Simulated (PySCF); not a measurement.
# Timings for C5H8O2: OPBE, PBE0 and more

C5H8O2 (SMILES CCC=CC(=O)O) has 15 atoms, and is taken here as neutral and with spin multiplicity 1. An NMR calculation at the PBE0/pcSseg-1 level (159 basis functions) took 19 s in PySCF, on 1 thread of an Intel Xeon Platinum 8488C (Sapphire Rapids).

Neighbour distances: C–O 1.21 to 1.35 Å, C–C 1.33 to 1.53 Å, O–H 0.97 Å, C–H 1.08 to 1.09 Å. NMR calculations, computed with PySCF 2.14.0 (with in-house routines). Settings: density fitting.

| Method | Basis | Mean C shielding (ppm) | Mean H shielding (ppm) | HOMO–LUMO gap (eV) | Wall time | Hardware | Notes |
| --- | --- | --- | --- | --- | --- | --- | --- |
| OPBE | Sadlej pVTZ (240 functions) | 100.6 | 28.34 | 4.09 | 1.8 min | 1 thread, Arm Neoverse N1 |  |
| PBE0 | pcSseg-1 (159 functions) | 86.1 | 28.19 | 6.67 | 19 s | 1 thread, Intel Xeon Platinum 8488C (Sapphire Rapids) | also field gradients |
| X3LYP | pcSseg-1 (159 functions) | 80.5 | 28.31 | 6.38 | 51 s | 1 thread, Arm Neoverse N1 |  |

No ratio to OPBE is drawn for PBE0/pcSseg-1 or X3LYP/pcSseg-1, since the runs differ in hardware or settings.

Each time is the wall time of a single run on a shared host, where other jobs can slow it. The results hold for the settings shown, and need not be converged.
